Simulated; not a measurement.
# C4H12MoS5: results and run times by method

C4H12MoS5 has 22 atoms, and is taken here with a charge of −1 and with spin multiplicity 2. A run at the PBE-QIDH/def2-mTZVPP level (304 basis functions) finished in 99 s, on 4 threads of an Arm Neoverse V2.

Neighbour distances: Mo–S 2.14 to 2.45 Å, C–S 1.83 to 1.84 Å, C–H 1.11 Å. Single points, computed with an electronic-structure code. Settings: unrestricted. Each one ran with 4 threads of an Arm Neoverse V2.
- PBE-D4 (def2-SVPD, 345 functions; no search from other starts; core potential; started from an earlier run): 25 s; energy −2217.34213 hartree
- r²SCAN-D4 (def2-SVP, 237 functions; no search from other starts; core potential; started from an earlier run): 30 s; energy −2218.13741 hartree
- HF (STO-3G, 104 functions; no search from other starts): 6.5 s; energy −6058.57195 hartree
- PBE0-D4 (def2-SVPD, 345 functions; no search from other starts; core potential; started from an earlier run): 48 s; energy −2217.46875 hartree
- PBE-QIDH (def2-mTZVPP, 304 functions; 29 frozen orbitals; core potential): 99 s; energy −2217.56202 hartree

No ratio to PBE-D4/def2-SVPD is drawn for r²SCAN-D4/def2-SVP, PBE0-D4/def2-SVPD or PBE-QIDH/def2-mTZVPP, because of different settings or a start from an earlier run. ⟨S²⟩ of the unrestricted determinant reaches 1.51, against 0.75 for a pure spin state.

The PBE-QIDH/def2-mTZVPP run was launched with `dft run in.yaml --threads 4 --pin off --events-out ev --progress --plain --max-ram 6963MiB`.

Times are wall-clock times, each measured once on a host shared with other jobs, which makes it rough. The program was a development build of December 2026, and later builds may differ in speed. Unless noted, its times include a search for a lower state from other starts. Results belong to these settings; their convergence is not shown here.
